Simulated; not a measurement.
# How long does CCSD(T) take for Ga3H3S3Cl6?

Ga3H3S3Cl6 has 15 atoms, and is taken here as neutral and with spin multiplicity 1. A run at the CCSD(T)/def2-SVP level (273 basis functions) took 17 s, on one NVIDIA H100 GPU and 2 threads of an AMD EPYC 7R13 (Zen 3), building on an earlier run.

Neighbour distances: Ga–Cl 2.15 to 2.17 Å, Ga–S 2.38 to 2.39 Å, S–H 1.36 Å. Single points, computed with an electronic-structure code. Settings: no search from other starts.

| Method | Basis | Energy (hartree) | Correlation energy (hartree) | HOMO–LUMO gap (eV) | Dipole (D) | Wall time | Hardware | Notes |
| --- | --- | --- | --- | --- | --- | --- | --- | --- |
| PBE-D4 | def2-SVP (273 functions) | −9728.20575 | – | 4.53 | – | 4.1 s | 1 × NVIDIA H100 + 2 threads, AMD EPYC 7R13 (Zen 3) | started from an earlier run |
| r²SCAN-D4 | def2-TZVP (495 functions) | −9732.53134 | – | 5.09 | 2.99 | 6.0 s | 1 × NVIDIA H100 + 2 threads, AMD EPYC 7R13 (Zen 3) | density fitting; started from an earlier run; also forces |
| HF | 6-31G (204 functions) | −9720.23622 | – | 13.00 | – | 13 s | 2 threads, AMD EPYC 7R13 (Zen 3) |  |
| B3LYP-D4 | 6-31G (204 functions) | −9731.61997 | – | 5.93 | – | 18 s | 2 threads, AMD EPYC 7R13 (Zen 3) |  |
| PBE0-D4 | def2-SVP (273 functions) | −9728.66219 | – | 6.85 | – | 4.1 s | 1 × NVIDIA H100 + 2 threads, AMD EPYC 7R13 (Zen 3) | started from an earlier run |
| MP2 | def2-TZVP (495 functions) | −9724.04324 | −2.30133 | – | – | 8.0 s | 1 × NVIDIA H100 + 2 threads, AMD EPYC 7R13 (Zen 3) | 72 frozen orbitals; started from an earlier run |
| RPA@PBE | def2-TZVP (495 functions) | −9725.21855 | −3.68847 | – | – | 8.0 s | 1 × NVIDIA H100 + 2 threads, AMD EPYC 7R13 (Zen 3) | 72 frozen orbitals; started from an earlier run |
| CCSD(T) | def2-SVP (273 functions) | −9721.60339 | −1.95728 | – | – | 17 s | 1 × NVIDIA H100 + 2 threads, AMD EPYC 7R13 (Zen 3) | 72 frozen orbitals; started from an earlier run |

On like hardware and at like settings, B3LYP-D4/6-31G took about 1.4 times as long as HF/6-31G. No ratio to HF/6-31G is drawn for the other higher levels, since the runs differ in hardware and settings.

The CCSD(T)/def2-SVP run was launched with `dft run in.yaml --threads 2 --pin off --events-out ev --progress --plain --max-ram 32768MiB --backend cuda --devices 0, --max-vram 18GiB`.

Times are wall-clock times, each measured once on a host shared with other jobs, which makes it rough. Other jobs may have used the GPU too. The program was a development build of December 2026, and later builds may differ in speed. The results hold for the settings shown, and need not be converged.
